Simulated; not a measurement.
What PBE0 and CCSD(T) cost for CH3CaMgS

CH3CaMgS (SMILES [CH3][Ca-]1[Mg][S]1) has 7 atoms, and is taken here with a charge of −1 and with spin multiplicity 1. A run at the CCSD(T)/def2-SVPD level (119 basis functions) finished in 20 s, on 2 threads of an Arm Neoverse V2. Every run below took under a minute.

Neighbour distances include: Ca–S 2.57 Å, Ca–Mg 3.24 Å, Mg–S 2.41 Å, Ca–C 2.48 Å. Single points, run with an electronic-structure code. Each run used 2 threads of an Arm Neoverse V2.

Method   Basis                        Energy (hartree)  Correlation energy (hartree)  HOMO–LUMO gap (eV)  Wall time  Notes
PBE0     def2-TZVPD (181 functions)   −1315.42965       –                             2.37                6.6 s      also forces
MP2      def2-TZVPPD (210 functions)  −1314.40640       −0.78248                      –                   8.4 s      12 frozen orbitals
CCSD(T)  def2-SVPD (119 functions)    −1313.84440       −0.54507                      –                   20 s       12 frozen orbitals

No ratio to PBE0/def2-TZVPD is drawn for MP2/def2-TZVPPD or CCSD(T)/def2-SVPD, since the runs differ in settings.

The CCSD(T)/def2-SVPD run was launched with:
    dft run input.yaml --threads 2 --pin off --max-ram 4350MiB --events-out events.jsonl --progress --plain --runs-dir runs

Times are wall-clock times, each measured once on a shared host, where other jobs can slow it. The times of the program are those of a development build of December 2026. Unless noted, its times include a search for a lower state from other starts. The results hold for the settings shown, and need not be converged.
